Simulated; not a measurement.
# TlAlSe2: results and run times by method

The system is a crystal of composition TlAlSe2. A run at the HSE06 level (8 atoms, 4×4×4 k mesh) finished in 3.7 min, on one NVIDIA H100 GPU and 2 threads of an AMD EPYC 7R13 (Zen 3). Every run below took under five minutes.

Cell: 8 atoms, space group I4_1/amd, edges of 7.052 Å, angles of 128.4°, 128.4° and 76°, 26.18 Å³ per atom. Single points with forces, stress and bands on a path, computed with an electronic-structure code. Settings: no spin polarisation.
- PBE (plane waves to 420 eV with PAW; 6×6×6 mesh; also fields on a grid): 18 s on 2 threads of an AMD EPYC 7R13 (Zen 3); gap 0.48 eV, pressure 1.1 GPa, largest force 0.182 eV/Å
- r²SCAN (plane waves to 500 eV with PAW; 6×6×6 mesh): 21 s on 2 threads of an AMD EPYC 7R13 (Zen 3); gap 0.75 eV, pressure 0.0 GPa, largest force 0.000 eV/Å
- HSE06 (plane waves to 420 eV with PAW; 4×4×4 mesh; also fields on a grid): 3.7 min on one NVIDIA H100 GPU and 2 threads of an AMD EPYC 7R13 (Zen 3); gap 0.96 eV, pressure 0.0 GPa, largest force 0.048 eV/Å
- PBE0 (plane waves to 420 eV with PAW; 4×4×4 mesh): 3.8 min on one NVIDIA H100 GPU and 2 threads of an AMD EPYC 7R13 (Zen 3); gap 1.59 eV, pressure 0.0 GPa, largest force 0.074 eV/Å

No ratio to PBE is drawn for r²SCAN, HSE06 or PBE0, since the runs differ in hardware or settings.

Starting cell: 8 atoms, space group I4_1/amd, edges of 7.109 Å, angles of 128.6°, 128.6° and 75.7°, 26.69 Å³ per atom. Relaxation of cell and atoms, computed with an electronic-structure code. Settings: plane waves to 500 eV with PAW; a 6×6×6 k mesh; no spin polarisation. r²SCAN took 79 s on 2 threads of an AMD EPYC 7R13 (Zen 3). Result: relaxed volume 26.18 Å³/atom, gap 0.75 eV.

The r²SCAN (relaxation) run was launched with `dft run input.yaml --threads 2 --pin off --max-ram 29491MiB --backend cpu --events-out ev --progress --plain --runs-dir out`.

Times are wall-clock times, each measured once on a shared host, where other jobs can slow it. Other jobs may have used the GPU too. The program was a development build of December 2026, and later builds may differ in speed. Gaps are read on the k mesh, which can miss the band edges. The results hold for the settings shown, and need not be converged.
